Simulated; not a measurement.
# What PBE and r²SCAN cost for Ga3BAs4

The system is a periodic cell of composition Ga3BAs4. A relaxation of cell and atoms at the r²SCAN level (16 atoms, 4×4×4 k mesh) took 2.0 min, on 8 threads of an Intel Xeon 6975P-C (Granite Rapids). Every run below took under five minutes.

Starting cell: 16 atoms, space group P1, edges of 6.655, 6.655 and 7.685 Å, angles of 90°, 106.8° and 99.6°, 20.06 Å³ per atom. Relaxations of cell and atoms, run with an electronic-structure code. Settings: a 4×4×4 k mesh; no spin polarisation.

| Method | Basis | Relaxed volume (Å³/atom) | Gap (eV) | Wall time | Hardware |
| --- | --- | --- | --- | --- | --- |
| PBE | PAW (an earlier set), 420 eV | 20.82 | 0.69 | 3.2 min | 8 threads, AMD EPYC 7R43 (Zen 3) |
| PBEsol | PAW (an earlier set), 420 eV | 19.98 | 0.81 | 2.6 min | 8 threads, AMD EPYC 7R43 (Zen 3) |
| r²SCAN | PAW (an earlier set), 500 eV | 20.12 | 1.21 | 2.0 min | 8 threads, Intel Xeon 6975P-C (Granite Rapids) |

No ratio to PBE is drawn for r²SCAN, since the runs differ in hardware and settings.

The r²SCAN run was launched with `dft run input.yaml --threads 8 --pin off --max-ram 22528MiB --backend cpu --events-out ev --progress --plain --runs-dir out`.

Each time is the wall time of a single run on a host shared with other jobs, which makes it rough. The program was a development build of December 2026, and later builds may differ in speed. Gaps are read on the k mesh, which can miss the band edges. The results hold for the settings shown, and need not be converged.
